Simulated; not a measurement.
# MgSiPH4F at 3 levels of theory: results, times and hardware

MgSiPH4F (SMILES [F][Mg][SiH2]P) has 8 atoms, and is taken here as neutral and with spin multiplicity 1. A run at the CCSD(T)/def2-TZVP level (161 basis functions) finished in 43 s, on 2 threads of an Arm Neoverse V1. Every run below took under a minute.

Neighbour distances include: Si–P 2.24 Å, Mg–Si 2.45 Å, Mg–F 1.71 Å, P–H 1.38 to 1.39 Å. Single points, computed with an electronic-structure code. Each run used 2 threads of an Arm Neoverse V1.

| Method | Basis | Energy (hartree) | Wall time | Notes |
| --- | --- | --- | --- | --- |
| r²SCAN-D4 | def2-SVP (88 functions) | −932.76227 | 1.7 s | no search from other starts |
| HF | STO-3G (36 functions) | −920.03933 | 0.12 s |  |

No ratio is drawn from the two times, since the runs differ in settings.

Another geometry was used too. Neighbour distances include: Si–P 2.29 Å, Mg–Si 2.56 Å, Mg–F 1.76 Å, P–H 1.43 Å. Single point, computed with an electronic-structure code. Settings: def2-TZVP (161 functions). CCSD(T) (12 frozen orbitals) took 43 s on 2 threads of an Arm Neoverse V1. Result: energy −931.97103 hartree, correlation energy −0.79169 hartree.

The CCSD(T)/def2-TZVP run was launched with `dft run input.yaml --threads 2 --pin off --max-ram 4350MiB --events-out events.jsonl --progress --plain --runs-dir runs`.

Each time is the wall time of a single run on a host shared with other jobs, which makes it rough. The program was a development build of December 2026, and later builds may differ in speed. Unless noted, its times include a search for a lower state from other starts. Results belong to these settings; their convergence is not shown here.
